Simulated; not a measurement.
# The cost of calculations on CH5BF2O

CH5BF2O has 10 atoms, and is taken here as neutral and with spin multiplicity 1. A geometry optimisation at the PBE0-D4/6-31G* level (85 basis functions) took 22 s, on 2 threads of an Arm Neoverse V1. Every run below took under a minute.

Neighbour distances at the start: B–F 1.33 Å, B–C 1.56 Å, O–H 0.97 to 0.98 Å, C–H 1.09 to 1.10 Å. No bond of normal length joins CH3BF2 and H2O, which come within 2.12 Å. Geometry optimisation, computed with an electronic-structure code. Settings: 6-31G* (85 functions). PBE0-D4 took 22 s on 2 threads of an Arm Neoverse V1. Result: energy −340.64676 hartree, dipole 3.09 D.

Neighbour distances at the start: B–F 1.34 Å, B–C 1.57 Å, O–H 0.98 to 0.99 Å, C–H 1.11 Å. No bond of normal length joins CH3BF2 and H2O, which come within 2.12 Å. Geometry optimisation, computed with an electronic-structure code. Settings: def2-SVP (95 functions). PBE took 29 s on 2 threads of an Intel Xeon Platinum 8488C (Sapphire Rapids). Result: energy −340.38450 hartree, dipole 3.06 D.

The PBE0-D4/6-31G* run was launched with `dft run input.yaml --threads 2 --pin off --max-ram 3072MiB --backend cpu --events-out ev --progress --plain --runs-dir out`.

Each time is the wall time of a single run on a host shared with other jobs, which makes it rough. The program was a development build of December 2026, and later builds may differ in speed. Unless noted, its times include a search for a lower state from other starts. The results hold for the settings shown, and need not be converged.
